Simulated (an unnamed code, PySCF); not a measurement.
The cost of calculations on C2H6N

C2H6N (SMILES C=[NH+]C) has 9 atoms, and is taken here with a charge of +1 and with spin multiplicity 1. A run at the CCSD(T)/def2-QZVPP level (348 basis functions) finished in 28 min in the unnamed code, on 4 threads of an Arm Neoverse V1.

Neighbour distances: C–N 1.27 to 1.46 Å, N–H 1.02 Å, C–H 1.08 to 1.09 Å. Single points, run with the unnamed code. Each one ran with 4 threads of an Arm Neoverse V1.

Method     Basis                       Energy (hartree)  Correlation energy (hartree)  Wall time  Notes
LDA        def2-TZVPP                  −133.13191        –                             0.53 s
PBE-D4     def2-TZVPP                  −134.17168        –                             1.4 s
r²SCAN-D4  def2-TZVPP                  −134.26459        –                             1.7 s
B3LYP-D4   def2-TZVPP                  −134.36115        –                             1.1 s
PBE0-D4    def2-SVP (72 functions)     −134.03794        –                             0.44 s
ωB97M-V    def2-TZVPP                  −134.27646        –                             3.2 s
B2PLYP     def2-TZVPP                  −134.22909        –                             1.8 s      3 frozen orbitals
CCSD(T)    def2-TZVPP                  −134.06694        −0.58391                      14 s       3 frozen orbitals
CCSD(T)    def2-QZVPP (348 functions)  −134.10364        −0.61426                      28 min     3 frozen orbitals

On like hardware and at like settings, ωB97M-V/def2-TZVPP took about 2.3 times as long as PBE-D4/def2-TZVPP, B2PLYP/def2-TZVPP about 1.3 times and CCSD(T)/def2-TZVPP about 9.8 times. No ratio to PBE-D4/def2-TZVPP is drawn for PBE0-D4/def2-SVP or CCSD(T)/def2-QZVPP, since the runs differ in settings.

Another geometry was used too. Neighbour distances: C–N 1.27 to 1.46 Å, N–H 1.03 Å, C–H 1.10 Å. Single points, computed with PySCF 2.14.0 (with in-house routines). Settings: def2-TZVP (129 functions); density fitting. Hardware for each run: 1 thread of an Arm Neoverse V1.

Method         Energy (hartree)  HOMO–LUMO gap (eV)
BLYP-D3(BJ)    −134.29706        5.70
r²SCAN-D3(BJ)  −134.26187        6.19
HSE06          −134.19322        7.37

The CCSD(T)/def2-QZVPP run was launched with:
    dft run input.yaml --threads 4 --pin off --max-ram 10240MiB --backend cpu --events-out ev --progress --plain --runs-dir out

Each time is the wall time of a single run on a shared host, where other jobs can slow it. The times of the unnamed code are those of a development build of December 2026. Unless noted, its times include a search for a lower state from other starts. Results belong to these settings; their convergence is not shown here.
